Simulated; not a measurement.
# C4H6BF2N: results and run times by method

C4H6BF2N (SMILES CC1(B(F)F)CC=N1) has 14 atoms, and is taken here as neutral and with spin multiplicity 1. A run at the r²SCAN-D4/def2-SVP level (142 basis functions) took 2.1 s, on 4 threads of an Arm Neoverse V1. Every run below took under ten seconds.

Neighbour distances include: B–F 1.31 to 1.32 Å, C–N 1.28 to 1.50 Å, C–C 1.49 to 1.57 Å, B–C 1.59 Å. Single points, run with an electronic-structure code. Each run used 4 threads of an Arm Neoverse V1.

| Method | Basis | Energy (hartree) | Wall time | Notes |
| --- | --- | --- | --- | --- |
| r²SCAN-D4 | def2-SVP (142 functions) | −434.84486 | 2.1 s | no search from other starts |
| HF | STO-3G (46 functions) | −427.38450 | 0.20 s |  |

No ratio is drawn from the two times, since the runs differ in settings.

The r²SCAN-D4/def2-SVP run was launched with `dft run input.yaml --threads 4 --pin off --max-ram 7830MiB --events-out events.jsonl --progress --plain --runs-dir runs`.

Times are wall-clock times, each measured once on a host shared with other jobs, which makes it rough. The program was a development build of December 2026, and later builds may differ in speed. Unless noted, its times include a search for a lower state from other starts. The results hold for the settings shown, and need not be converged.
